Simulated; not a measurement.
# Timings for C16H17AgN2S: PBE and PBE0

C16H17AgN2S (SMILES [Ag][S]CCCCc1ccc(N=Nc2ccccc2)cc1) has 37 atoms, and is taken here as neutral and with spin multiplicity 3, which need not be its ground state. A run at the PBE0-D4/def2-TZVP level (737 basis functions) finished in 14 s, on one NVIDIA H100 GPU and 2 threads of an AMD EPYC 7R13 (Zen 3). Every run below took under a minute.

Neighbour distances include: Ag–S 2.33 Å, C–S 1.83 Å, N–N 1.26 Å, C–N 1.41 Å. Single points, run with an electronic-structure code. Settings: def2-TZVP (737 functions); unrestricted; no search from other starts; density fitting; core potential. Hardware for each run: one NVIDIA H100 GPU and 2 threads of an AMD EPYC 7R13 (Zen 3).
- PBE-D4 (started from an earlier run): 19 s; energy −1273.77135 hartree
- PBE0-D4: 14 s; energy −1273.83355 hartree

No ratio is drawn from the two times, since the runs differ in settings.

The PBE0-D4 run was launched with `dft run in.yaml --threads 2 --pin off --events-out ev --progress --plain --max-ram 32768MiB --backend cuda --devices 0, --max-vram 18GiB`.

Each time is the wall time of a single run on a host shared with other jobs, which makes it rough. Other jobs may have used the GPU too. The times of the program are those of a development build of December 2026. The results hold for the settings shown, and need not be converged.
